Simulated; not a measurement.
# K8Ta8NO23: results and run times by method

The system is a supercell of composition K8Ta8NO23. A run at the HSE06 level (40 atoms, 1×1×1 shifted k mesh) took 13 s, on one NVIDIA GB200 GPU and 8 threads of an Arm Neoverse V2. Every run below took under five minutes.

Cell: 40 atoms, edges of 7.971 Å, angles of 90°, 12.66 Å³ per atom. Single points with forces, populations and analysis of states, computed with an electronic-structure code. Settings: a 1×1×1 shifted k mesh; spin-polarised; symmetry off.

| Method | Basis | Gap (eV) | Largest force (eV/Å) | Net moment (μB) | Wall time | Hardware |
| --- | --- | --- | --- | --- | --- | --- |
| PBE | PAW, 420 eV | 0.36 | 0.034 | 1.00 | 49 s | 2 threads, AMD EPYC 7R13 (Zen 3) |
| r²SCAN | PAW, 500 eV | 0.96 | 0.429 | 1.00 | 97 s | 2 threads, AMD EPYC 7R13 (Zen 3) |
| HSE06 | PAW, 420 eV | 2.01 | 0.693 | 1.00 | 13 s | 1 × NVIDIA GB200 + 8 threads, Arm Neoverse V2 |

No ratio to PBE is drawn for r²SCAN or HSE06, since the runs differ in hardware or settings. The gap is 1.65 eV wider with HSE06 than with PBE.

The HSE06 run was launched with `dft run in.yaml --threads 8 --pin off --max-ram 118750MiB --runs-dir r --events-out ev --progress --plain --backend cuda --devices 0, --max-vram 170GiB`.

Times are wall-clock times, each measured once on a shared host, where other jobs can slow it. Other jobs may have used the GPU too. The times of the program are those of a development build of December 2026. With spin, its times can include a search for a lower state. Gaps lie between the cell's highest filled and lowest empty level on the k mesh. The 1×1×1 mesh is coarse, and a denser one would cost more. Results belong to these settings; their convergence is not shown here.
